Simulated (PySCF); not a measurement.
# The cost of calculations on C2H10O3Si2

C2H10O3Si2 (SMILES CO[SiH2]OCO[SiH3]) has 17 atoms, and is taken here as neutral and with spin multiplicity 1. An NMR calculation at the B3LYP/pcSseg-1 level (183 basis functions) finished in 40 s in PySCF, on 1 thread of an Arm Neoverse N1. Every run below took under a minute.

Neighbour distances: Si–O 1.65 to 1.68 Å, C–O 1.38 to 1.40 Å, Si–H 1.49 to 1.50 Å, C–H 1.10 to 1.11 Å. NMR calculations, run with PySCF 2.14.0 (with in-house routines). Settings: pcSseg-1 (183 functions); density fitting. Each one ran with 1 thread of an Arm Neoverse N1.
- B3LYP: 40 s; mean C shielding 106.7 ppm, mean H shielding 26.89 ppm, HOMO–LUMO gap 8.08 eV
- PBE0 (also field gradients and fields on a grid): 57 s; mean C shielding 112.9 ppm, mean H shielding 26.75 ppm, HOMO–LUMO gap 8.52 eV

No cost ratio is given, since the runs differ in settings.

Each time is the wall time of a single run on a shared host, where other jobs can slow it. The results hold for the settings shown, and need not be converged.
